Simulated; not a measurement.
# Timings for Ga3As4: PBE, PBE0 and more

Ga3As4 has 7 atoms, and is taken here with a charge of +1 and with spin multiplicity 1. A run at the PBE0-D4/def2-TZVP level (336 basis functions) finished in 45 s, on 4 threads of an Intel Xeon at 2.5 GHz. Every run below took under a minute.

Neighbour distances: As–As 2.42 to 2.43 Å, Ga–As 2.71 to 2.85 Å, Ga–Ga 3.00 Å. Single points, run with an electronic-structure code. Settings: def2-TZVP (336 functions); no search from other starts. Hardware for each run: 4 threads of an Intel Xeon at 2.5 GHz.
- PBE-D4 (started from an earlier run): 15 s; energy −14715.85053 hartree, HOMO–LUMO gap 0.44 eV
- r²SCAN-D4 (started from an earlier run): 34 s; energy −14717.94108 hartree, HOMO–LUMO gap 0.54 eV
- PBE0-D4: 45 s; energy −14716.18638 hartree, HOMO–LUMO gap 1.73 eV

No ratio to PBE-D4 is drawn for r²SCAN-D4 or PBE0-D4, because of different settings or a start from an earlier run.

The PBE0-D4 run was launched with `dft run in.yaml --threads 4 --pin off --events-out ev --progress --plain --max-ram 6963MiB`.

Times are wall-clock times, each measured once on a host shared with other jobs, which makes it rough. The times of the program are those of a development build of December 2026. Results belong to these settings; their convergence is not shown here.
